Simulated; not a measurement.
Timings for SiSbH5O: BLYP, CCSD(T) and more

SiSbH5O (SMILES [SiH3][O][SbH2]) has 8 atoms, and is taken here as neutral and with spin multiplicity 1. A run at the CCSD(T)/def2-TZVPP level (193 basis functions) needed 73 s, on 2 threads of an Arm Neoverse V2. Every run below took under five minutes.

Neighbour distances: Sb–O 1.96 Å, Si–O 1.63 Å, Sb–H 1.71 to 1.72 Å, Si–H 1.49 Å. Single points, run with an electronic-structure code. Settings: core potential. Hardware for each run: 2 threads of an Arm Neoverse V2.

Method      Basis                       Energy (hartree)  Correlation energy (hartree)  HOMO–LUMO gap (eV)  Dipole (D)  Wall time  Notes
BLYP-D4     def2-TZVPP (193 functions)  −607.98827        –                             4.18                –           1.9 s
revPBE-D4   def2-TZVPP (193 functions)  −608.01866        –                             4.23                –           1.9 s
B97M-V      def2-TZVPP (193 functions)  −607.95213        –                             4.61                –           8.5 s
r²SCAN-D4   def2-TZVPP (193 functions)  −608.07511        –                             4.70                1.69        4.7 s      also forces
HSE06-D4    def2-TZVPP (193 functions)  −607.83342        –                             5.34                –           2.8 s
PBE0-D4     def2-TZVPP (193 functions)  −607.84615        –                             6.10                –           2.5 s
r²SCANh-D4  def2-TZVPP (193 functions)  −608.05581        –                             5.40                –           4.1 s
B2PLYP      def2-TZVPP (193 functions)  −607.66517        –                             –                   –           4.7 s      10 frozen orbitals
MP2         def2-QZVPP (359 functions)  −607.05053        −0.98684                      –                   –           13 s       10 frozen orbitals
RPA@PBE     def2-TZVPP (193 functions)  −607.12940        −1.13566                      –                   –           4.5 s      10 frozen orbitals
CCSD(T)     def2-TZVPP (193 functions)  −606.81261        −0.76550                      –                   –           73 s       10 frozen orbitals

With matching settings and hardware, B2PLYP/def2-TZVPP took about 2.5 times as long as BLYP-D4/def2-TZVPP, RPA@PBE/def2-TZVPP about 2.3 times and CCSD(T)/def2-TZVPP about 38 times. No ratio to BLYP-D4/def2-TZVPP is drawn for r²SCAN-D4/def2-TZVPP or MP2/def2-QZVPP, since the runs differ in settings.

The CCSD(T)/def2-TZVPP run was launched with:
    dft run in.yaml --threads 2 --pin off --events-out ev --progress --plain --max-ram 4352MiB

Each time is the wall time of a single run on a host shared with other jobs, which makes it rough. The program was a development build of December 2026, and later builds may differ in speed. Unless noted, its times include a search for a lower state from other starts. Results belong to these settings; their convergence is not shown here.
